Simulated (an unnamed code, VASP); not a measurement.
# What PBE and HSE06 cost for Si12O24F

The system is a supercell of composition Si12O24F with a charge of −1 per cell. A run at the HSE06 level (37 atoms, 1×1×1 shifted k mesh) finished in 18 s in the unnamed code, on one NVIDIA H100 GPU and 2 threads of an AMD EPYC 7R13 (Zen 3).

Cell: 37 atoms, edges of 7.454, 7.454 and 10.042 Å, angles of 70.3°, 70.3° and 71.4°, 13.00 Å³ per atom. Single points with forces, computed with the unnamed code. Settings: no spin polarisation. Hardware for each run: one NVIDIA H100 GPU and 2 threads of an AMD EPYC 7R13 (Zen 3).

| Method | Basis | k mesh | Gap (eV) | Largest force (eV/Å) | Wall time |
| --- | --- | --- | --- | --- | --- |
| LDA | PAW (an earlier set), 420 eV | 1×1×1 shifted | 5.34 | 0.446 | 3.0 s |
| PBE | PAW (an earlier set), 420 eV | 2×2×2 shifted | 5.55 | 0.009 | 19 s |
| r²SCAN | PAW (an earlier set), 500 eV | 1×1×1 shifted | 6.18 | 0.417 | 9.7 s |
| HSE06 | PAW (an earlier set), 420 eV | 1×1×1 shifted | 7.41 | 0.505 | 18 s |

No ratio to PBE is drawn for r²SCAN or HSE06, since the runs differ in settings. The gap is 2.07 eV wider with HSE06 than with LDA.

Another structure of this composition, at the start: 37 atoms, edges of 7.308, 7.308 and 9.833 Å, angles of 70.3°, 70.3° and 71.3°, 12.24 Å³ per atom. Relaxation of the atoms, run with the unnamed code. Settings: plane waves to 500 eV with PAW (an earlier set); a 2×2×1 k mesh; no spin polarisation. r²SCAN took 2.3 min on 4 threads of an Arm Neoverse V1. Result: gap 5.81 eV.

Cell: 37 atoms, edges of 7.454, 7.454 and 10.042 Å, angles of 70.3°, 70.3° and 71.4°, 13.00 Å³ per atom. Its atoms' positions may differ from those above. Single points with forces and stress, computed with VASP 6.6.1. Settings: a 1×1×1 shifted k mesh; no spin polarisation; symmetry off.

| Method | Basis | Largest force (eV/Å) | Hardware | Notes |
| --- | --- | --- | --- | --- |
| PBE | PAW (F, O, Si), 520 eV | 0.161 | 1 MPI rank, AMD EPYC (Zen 5) | also fields on a grid |
| r²SCAN | PAW (F, O, Si), 580 eV | 0.386 | 1 MPI rank, Intel Xeon (Emerald Rapids) |  |
| HSE06 | PAW (F, O, Si), 520 eV | 0.466 | 1 MPI rank, Intel Xeon (Emerald Rapids) | PRECFOCK = Fast; also fields on a grid |

Each step of the HSE06 (VASP) run was launched with `mpirun -np 1 vasp_std > vasp.out`.

Times are wall-clock times, each measured once on a host shared with other jobs, which makes it rough. Other jobs may have used the GPU too. The times of the unnamed code are those of a development build of December 2026. Gaps lie between the cell's highest filled and lowest empty level on the k mesh. The 1×1×1 and 2×2×1 meshes are coarse, and a denser one would cost more. The results hold for the settings shown, and need not be converged.
